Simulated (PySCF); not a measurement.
# How long does B3LYP take for CH7BO2SSi?

CH7BO2SSi (SMILES CS[SiH2]B(O)O) has 13 atoms, and is taken here as neutral and with spin multiplicity 1. An NMR calculation at the B3LYP/pcSseg-1 level (151 basis functions) took 12 s in PySCF, on 1 thread of an Arm Neoverse V2. Every run below took under a minute.

Neighbour distances include: Si–S 2.15 Å, C–S 1.82 Å, B–Si 2.04 Å, B–O 1.36 Å. NMR calculations, computed with PySCF 2.14.0 (with in-house routines). Settings: pcSseg-1 (151 functions); density fitting.
- BLYP: 17 s on 1 thread of an Arm Neoverse V2; mean C shielding 159.2 ppm, mean H shielding 27.98 ppm, HOMO–LUMO gap 4.10 eV
- PBE: 17 s on 1 thread of an Arm Neoverse V2; mean C shielding 164.6 ppm, mean H shielding 27.76 ppm, HOMO–LUMO gap 4.08 eV
- B3LYP: 12 s on 1 thread of an Arm Neoverse V2; mean C shielding 164.2 ppm, mean H shielding 28.03 ppm, HOMO–LUMO gap 5.73 eV
- PBE0: 12 s on 1 thread of an Arm Neoverse V1; mean C shielding 170.2 ppm, mean H shielding 27.88 ppm, HOMO–LUMO gap 6.13 eV

On like hardware and at like settings, B3LYP took about 0.70 times as long as PBE. A ratio under one can come from fewer iterations or a quieter host. No ratio to PBE is drawn for PBE0, since the runs differ in hardware.

Times are wall-clock times, each measured once on a shared host, where other jobs can slow it. Results belong to these settings; their convergence is not shown here.
